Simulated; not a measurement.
Sr2Be2Te3: results and run times by method

The system is a crystal of composition Sr2Be2Te3. A run at the r²SCAN level (7 atoms, 6×6×6 k mesh) finished in 1.8 min, on 1 thread of an Intel Xeon at 2.5 GHz (Skylake/Cascade Lake). Every run below took under ten minutes.

Cell: 7 atoms, space group R-3m, edges of 6.433 Å, angles of 75°, 34.71 Å³ per atom. Single points with forces and stress, run with an electronic-structure code. Settings: a 6×6×6 k mesh; no spin polarisation. Hardware for each run: 1 thread of an Intel Xeon at 2.5 GHz (Skylake/Cascade Lake).

Method  Basis        Gap (eV)  Pressure (GPa)  Largest force (eV/Å)  Wall time  Notes
PBE     PAW, 420 eV  none      0.0             0.000                 5.6 min    also bands on a path, DOS, Bader charges, populations and fields on a grid
r²SCAN  PAW, 500 eV  none      −0.1            0.014                 1.8 min

No cost ratio is given, since the runs differ in settings.

The r²SCAN run was launched with:
    dft run input.yaml --threads 1 --pin off --max-ram 2560MiB --backend cpu --events-out ev --progress --plain --runs-dir out

Times are wall-clock times, each measured once on a host shared with other jobs, which makes it rough. The program was a development build of December 2026, and later builds may differ in speed. Results belong to these settings; their convergence is not shown here.
